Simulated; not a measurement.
# Timings for C14H18FLaO: PBE, PBE0 and more

C14H18FLaO has 35 atoms, and is taken here as neutral and with spin multiplicity 3, which need not be its ground state. A run at the PBE0-D4/def2-TZVP level (644 basis functions) took 16 s, on one NVIDIA H100 GPU and 2 threads of an AMD EPYC 7R13 (Zen 3). Every run below took under a minute.

Neighbour distances include: La–F 2.19 Å, La–O 2.57 Å, La–C 2.83 to 3.51 Å, C–O 1.45 to 1.46 Å. Single points, computed with an electronic-structure code. Settings: def2-TZVP (644 functions); unrestricted; no search from other starts; density fitting; core potential. Each run used one NVIDIA H100 GPU and 2 threads of an AMD EPYC 7R13 (Zen 3).
- PBE-D4 (started from an earlier run): 15 s; energy −750.41100 hartree
- r²SCAN-D4 (started from an earlier run): 16 s; energy −750.88208 hartree
- PBE0-D4: 16 s; energy −750.44066 hartree

No ratio to PBE-D4 is drawn for r²SCAN-D4 or PBE0-D4, because of different settings or a start from an earlier run.

The PBE0-D4 run was launched with `dft run in.yaml --threads 2 --pin off --events-out ev --progress --plain --max-ram 32768MiB --backend cuda --devices 0, --max-vram 18GiB`.

Each time is the wall time of a single run on a host shared with other jobs, which makes it rough. Other jobs may have used the GPU too. The program was a development build of December 2026, and later builds may differ in speed. The results hold for the settings shown, and need not be converged.
